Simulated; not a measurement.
# The cost of calculations on AlHO2

AlHO2 has 4 atoms, and is taken here with a charge of +1 and with spin multiplicity 2. A run at the CCSDT(Q)/cc-pVTZ level (108 basis functions) needed 84 s, on one NVIDIA H100 GPU and 2 threads of an AMD EPYC 7R13 (Zen 3).

Neighbour distances: Al–O 1.60 to 1.63 Å, O–H 0.95 Å. Single points, computed with an electronic-structure code. Settings: unrestricted.

| Method | Basis | Energy (hartree) | Correlation energy (hartree) | Wall time | Hardware | Notes |
| --- | --- | --- | --- | --- | --- | --- |
| PBE | cc-pVTZ (108 functions) | −392.92238 | – | 8.0 s | 1 × NVIDIA H100 + 2 threads, AMD EPYC 7R13 (Zen 3) |  |
| r²SCAN | cc-pVTZ (108 functions) | −393.12424 | – | 12 s | 1 × NVIDIA H100 + 2 threads, AMD EPYC 7R13 (Zen 3) |  |
| HF | cc-pVTZ (108 functions) | −392.03548 | – | 2.8 s | 1 thread, AMD EPYC 7R13 (Zen 3) |  |
| HSE06 | cc-pVTZ (108 functions) | −392.93213 | – | 7.5 s | 1 × NVIDIA H100 + 2 threads, AMD EPYC 7R13 (Zen 3) |  |
| PBE0 | cc-pVTZ (108 functions) | −392.94441 | – | 7.5 s | 1 × NVIDIA H100 + 2 threads, AMD EPYC 7R13 (Zen 3) |  |
| ωB97M-V | cc-pVTZ (108 functions) | −393.16858 | – | 9.0 s | 1 × NVIDIA H100 + 2 threads, AMD EPYC 7R13 (Zen 3) |  |
| B2PLYP | cc-pVTZ (108 functions) | −393.01722 | – | 6.0 s | 1 × NVIDIA H100 + 2 threads, AMD EPYC 7R13 (Zen 3) | 7 frozen orbitals |
| RPA@PBE | cc-pVTZ (108 functions) | −392.75495 | −0.77187 | 11 s | 1 × NVIDIA H100 + 2 threads, AMD EPYC 7R13 (Zen 3) | 7 frozen orbitals |
| CCSD(T) | cc-pVTZ (108 functions) | −392.53783 | −0.50235 | 18 s | 1 × NVIDIA H100 + 2 threads, AMD EPYC 7R13 (Zen 3) | 7 frozen orbitals |
| CCSD(T) | def2-QZVPP (214 functions) | −392.59654 | −0.53850 | 39 s | 4 threads, Arm Neoverse V2 | 7 frozen orbitals |
| CCSDT(Q) | cc-pVTZ (108 functions) | −392.53915 | −0.50366 | 84 s | 1 × NVIDIA H100 + 2 threads, AMD EPYC 7R13 (Zen 3) | 7 frozen orbitals |

No ratio to PBE/cc-pVTZ is drawn for the higher levels, because of different hardware or settings or searches for a lower state. CCSDT(Q)/cc-pVTZ lies 1.32 millihartree below CCSD(T)/cc-pVTZ. A busy host probably lengthened several of these runs.

Another geometry was used too. Neighbour distances: Al–O 1.57 to 1.63 Å, O–H 0.95 Å. Single points, run with an electronic-structure code. Settings: STO-3G (20 functions); unrestricted. Hardware for each run: 1 thread of an Intel Xeon 6975P-C (Granite Rapids).

| Method | Energy (hartree) | Correlation energy (hartree) | Wall time | Notes |
| --- | --- | --- | --- | --- |
| PBE | −387.89467 | – | 26 s |  |
| MP2 | −387.16937 | −0.08192 | 0.71 s | 7 frozen orbitals |
| full CI | −387.19846 | – | 35 s | 7 frozen orbitals |

No ratio to PBE is drawn for MP2 or full CI, because of searches for a lower state.

The CCSDT(Q)/cc-pVTZ run was launched with `dft run in.yaml --threads 2 --pin off --events-out ev --progress --plain --max-ram 24576MiB --backend cuda --devices 0, --max-vram 18GiB`.

Each time is the wall time of a single run on a host shared with other jobs, which makes it rough. Other jobs may have used the GPU too. The program was a development build of December 2026, and later builds may differ in speed. Unless noted, its times include a search for a lower state from other starts. The results hold for the settings shown, and need not be converged.
